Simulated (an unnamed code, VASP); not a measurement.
The cost of calculations on CsRuO3

The system is a crystal of composition CsRuO3. A run at the r²SCAN level (5 atoms, 5×5×5 k mesh) took 2.4 min in VASP, with 1 MPI rank on an Intel Xeon Platinum 8375C (Ice Lake). Every run below took under five minutes.

Cell: 5 atoms, space group Pm-3m, edges of 3.967 Å, angles of 90°, 12.49 Å³ per atom. Single points with populations, run with VASP 6.6.1. Settings: spin-polarised. Each run used 1 MPI rank on an Intel Xeon Platinum 8375C (Ice Lake).

Method  Basis                          k mesh  Gap (eV)  Pressure (GPa)  Net moment (μB)  Wall time  Notes
LDA     PAW (Cs_sv, O, Ru_pv), 600 eV  5×5×5   none      −1.1            0.43             35 s
PBE     PAW (Cs_sv, O, Ru_pv), 600 eV  8×8×8   none      11.1            0.78             88 s       also fields on a grid
r²SCAN  PAW (Cs_sv, O, Ru_pv), 660 eV  5×5×5   none      8.2             1.11             2.4 min

No ratio to PBE is drawn for r²SCAN, since the runs differ in settings. The time of r²SCAN includes a first step with PBE, which took 46 s.

Starting cell: 10 atoms, space group Pm-3m, edges of 3.908, 3.908 and 7.816 Å, angles of 90°, 11.94 Å³ per atom. Relaxation of cell and atoms, computed with the unnamed code. Further output: DOS, Bader charges, populations and fields on a grid. Settings: plane waves to 500 eV with PAW; a 6×6×3 k mesh; spin-polarised; started from an earlier run; r²SCAN. Result: relaxed volume 13.02 Å³/atom, no gap, net moment 3.00 μB.

Each step of the r²SCAN (VASP) run was launched with:
    mpirun -np 1 vasp_std > vasp.out

Times are wall-clock times, each measured once on a host shared with other jobs, which makes it rough. The results hold for the settings shown, and need not be converged.
